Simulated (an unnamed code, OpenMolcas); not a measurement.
# SiNH4Cl at 15 levels of theory: results, times and hardware

SiNH4Cl has 7 atoms, and is taken here as neutral and with spin multiplicity 1. A run at the CCSD(T)/def2-TZVPP level (171 basis functions) took 24 s in the unnamed code, on 2 threads of an Arm Neoverse V1.

Neighbour distances: Si–Cl 2.07 Å, Si–N 1.70 Å, Si–H 1.48 Å, N–H 1.01 Å. Single points, computed with the unnamed code. Each run used 2 threads of an Arm Neoverse V1.

| Method | Basis | Energy (hartree) | Correlation energy (hartree) | HOMO–LUMO gap (eV) | Wall time | Notes |
| --- | --- | --- | --- | --- | --- | --- |
| BLYP-D4 | def2-TZVPP (171 functions) | −806.96013 | – | – | 1.7 s |  |
| PBE-D4 | def2-TZVPP (171 functions) | −806.57242 | – | – | 1.7 s |  |
| B97M-V | def2-TZVPP (171 functions) | −806.77745 | – | – | 7.0 s |  |
| r²SCAN-D4 | def2-TZVPP (171 functions) | −806.89328 | – | – | 3.5 s |  |
| B3LYP-D4 | def2-TZVPP (171 functions) | −807.02881 | – | – | 2.5 s |  |
| PBE0-D4 | def2-TZVPP (171 functions) | −806.64482 | – | 8.43 | 2.2 s |  |
| ωB97M-V | def2-TZVPP (171 functions) | −806.90989 | – | – | 7.0 s |  |
| PBE-QIDH | def2-TZVPP (171 functions) | −806.46846 | – | – | 3.7 s | 11 frozen orbitals |
| MP2 | def2-QZVPP (317 functions) | −805.94909 | −0.57593 | – | 11 s | 11 frozen orbitals |
| RPA@PBE | def2-TZVPP (171 functions) | −806.20699 | −0.89709 | – | 3.2 s | 11 frozen orbitals |
| CCSD(T) | def2-TZVPP (171 functions) | −805.93885 | −0.59084 | – | 24 s | 11 frozen orbitals |

With matching settings and hardware, PBE-QIDH/def2-TZVPP took about 2.2 times as long as PBE-D4/def2-TZVPP, RPA@PBE/def2-TZVPP about 1.8 times and CCSD(T)/def2-TZVPP about 14 times. No ratio to PBE-D4/def2-TZVPP is drawn for MP2/def2-QZVPP, since the runs differ in settings.

Another geometry was used too. Neighbour distances: Si–Cl 2.01 Å, Si–N 1.72 Å, Si–H 1.46 to 1.47 Å, N–H 1.01 Å. Single points, run with OpenMolcas 26.06. Each one ran with 1 thread of an Arm Neoverse N1.

| Method | Basis | Energy (hartree) | Correlation energy (hartree) | HOMO–LUMO gap (eV) | Dipole (D) | Notes |
| --- | --- | --- | --- | --- | --- | --- |
| BLYP | 6-31+G* (70 functions) | −806.83747 | – | 5.35 | 2.27 | also forces |
| TPSS | 3-21G (43 functions) | −802.87406 | – | 5.79 | 3.19 | also forces |
| HF | def2-SVP (70 functions) | −805.00593 | – | 15.40 | 2.33 | also forces |
| PBE0 | def2-SVP (70 functions) | −806.29750 | – | 8.37 | 2.20 | also forces |
| MP2 | 6-311G** (96 functions) | −805.73897 | −0.42180 | – | – | 11 frozen orbitals |
| CCSD(T) | 3-21G (43 functions) | −801.44629 | −0.23180 | – | – | 11 frozen orbitals |

The CCSD(T)/def2-TZVPP run was launched with `dft run in.yaml --threads 2 --pin off --events-out ev --progress --plain --max-ram 4352MiB`.

Each time is the wall time of a single run on a host shared with other jobs, which makes it rough. The times of the unnamed code are those of a development build of December 2026. Unless noted, its times include a search for a lower state from other starts. Results belong to these settings; their convergence is not shown here.
